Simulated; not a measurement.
# The cost of calculations on C8H19GaO2

C8H19GaO2 has 30 atoms, and is taken here as neutral and with spin multiplicity 3, which need not be its ground state. A run at the PBE0-D4/def2-SVP level (267 basis functions) needed 29 s, on 4 threads of an Arm Neoverse V2. Every run below took under a minute.

Neighbour distances include: Ga–O 2.33 Å, C–O 1.44 Å, C–C 1.53 to 1.55 Å, Ga–H 1.59 to 1.60 Å. Single points, run with an electronic-structure code. Settings: def2-SVP (267 functions); unrestricted; no search from other starts. Each run used 4 threads of an Arm Neoverse V2.

| Method | Energy (hartree) | Wall time | Notes |
| --- | --- | --- | --- |
| PBE-D4 | −2389.86890 | 23 s | started from an earlier run |
| r²SCAN-D4 | −2390.44597 | 52 s | started from an earlier run |
| PBE0-D4 | −2389.94210 | 29 s |  |

No ratio to PBE-D4 is drawn for r²SCAN-D4 or PBE0-D4, because of different settings or a start from an earlier run.

The PBE0-D4 run was launched with `dft run in.yaml --threads 4 --pin off --events-out ev --progress --plain --max-ram 6963MiB`.

Times are wall-clock times, each measured once on a shared host, where other jobs can slow it. The times of the program are those of a development build of December 2026. Results belong to these settings; their convergence is not shown here.
